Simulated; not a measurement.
# What B3LYP and PBE0 cost for CH5NO2

CH5NO2 (SMILES NC(O)O) has 9 atoms, and is taken here as neutral and with spin multiplicity 3, which need not be its ground state. A run at the PBE0/aug-cc-pVTZ level (299 basis functions) took 21 s, on 2 threads of an Arm Neoverse V2.

Neighbour distances include: C–O 1.39 to 1.40 Å, C–N 1.43 Å, O–H 0.96 to 0.97 Å, N–H 1.01 Å. Single points, run with an electronic-structure code. Settings: unrestricted. Hardware for each run: 2 threads of an Arm Neoverse V2.
- B3LYP (STO-3G, 25 functions): 1.2 s; energy −242.54467 hartree
- LC-ωPBE (aug-pcseg-2, 299 functions; density fitting): 19 s; energy −246.05061 hartree
- PBE0 (aug-cc-pVTZ, 299 functions; also forces): 21 s; energy −245.92250 hartree, dipole 4.08 D

No ratio to B3LYP/STO-3G is drawn for LC-ωPBE/aug-pcseg-2 or PBE0/aug-cc-pVTZ, since the runs differ in settings.

The PBE0/aug-cc-pVTZ run was launched with `dft run in.yaml --threads 2 --pin off --events-out ev --progress --plain --max-ram 4352MiB`.

Each time is the wall time of a single run on a shared host, where other jobs can slow it. The program was a development build of December 2026, and later builds may differ in speed. Unless noted, its times include a search for a lower state from other starts. Results belong to these settings; their convergence is not shown here.
